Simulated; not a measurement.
# Timings for RuO2: PBE, CCSD(T) and more

RuO2 has 3 atoms, and is taken here with a charge of −1 and with spin multiplicity 2. A run at the CCSD(T)/def2-TZVPPD level (136 basis functions) finished in 30 s, on 4 threads of an Arm Neoverse V2, building on an earlier run. Every run below took under a minute.

Neighbour distances: Ru–O 1.92 Å, O–O 1.38 Å. Single points, computed with an electronic-structure code. Settings: unrestricted; no search from other starts; core potential; started from an earlier run. Each one ran with 4 threads of an Arm Neoverse V2.

| Method | Basis | Energy (hartree) | Correlation energy (hartree) | Wall time | Notes |
| --- | --- | --- | --- | --- | --- |
| PBE-D4 | def2-TZVPD (120 functions) | −245.19042 | – | 5.5 s | also forces |
| r²SCAN-D4 | def2-TZVPD (120 functions) | −245.26674 | – | 15 s |  |
| BHLYP-D4 | def2-TZVPD (120 functions) | −245.08226 | – | 4.3 s |  |
| LC-ωPBE | def2-TZVPD (120 functions) | −245.20024 | – | 4.5 s |  |
| PBE0-D4 | def2-TZVPD (120 functions) | −245.11877 | – | 3.8 s |  |
| CCSD(T) | def2-TZVPPD (136 functions) | −244.84739 | −1.07431 | 30 s | 2 frozen orbitals |

No ratio to PBE-D4/def2-TZVPD is drawn for the higher levels, since the runs differ in settings. The highest filled level lies above zero in at least one run, where the extra charge is then held only by the finite basis. ⟨S²⟩ of the unrestricted determinant reaches 2.01, against 0.75 for a pure spin state. The T1 diagnostic reaches 0.058, so coupled cluster is less dependable here than usual.

The CCSD(T)/def2-TZVPPD run was launched with `dft run in.yaml --threads 4 --pin off --events-out ev --progress --plain --max-ram 3916MiB`.

Times are wall-clock times, each measured once on a host shared with other jobs, which makes it rough. The program was a development build of December 2026, and later builds may differ in speed. The results hold for the settings shown, and need not be converged.
